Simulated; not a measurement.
# How long does r²SCAN take for C4H8B2?

C4H8B2 has 14 atoms, and is taken here as neutral and with spin multiplicity 1. A run at the r²SCAN-D4/def2-SVP level (124 basis functions) took 3.3 s, on 2 threads of an Intel Xeon at 2.7 GHz. Every run below took under ten seconds.

Neighbour distances: C–C 1.22 to 1.52 Å, B–C 1.49 to 2.00 Å, C–H 1.09 Å, B–H 1.17 Å. Single points, computed with an electronic-structure code. Each run used 2 threads of an Intel Xeon at 2.7 GHz.

| Method | Basis | Energy (hartree) | Wall time | Notes |
| --- | --- | --- | --- | --- |
| r²SCAN-D4 | def2-SVP (124 functions) | −206.54463 | 3.3 s | no search from other starts |
| HF | STO-3G (38 functions) | −202.92354 | 0.67 s |  |

No ratio is drawn from the two times, since the runs differ in settings.

The r²SCAN-D4/def2-SVP run was launched with `dft run input.yaml --threads 2 --pin off --max-ram 4350MiB --events-out events.jsonl --progress --plain --runs-dir runs`.

Each time is the wall time of a single run on a shared host, where other jobs can slow it. The times of the program are those of a development build of December 2026. Unless noted, its times include a search for a lower state from other starts. The results hold for the settings shown, and need not be converged.
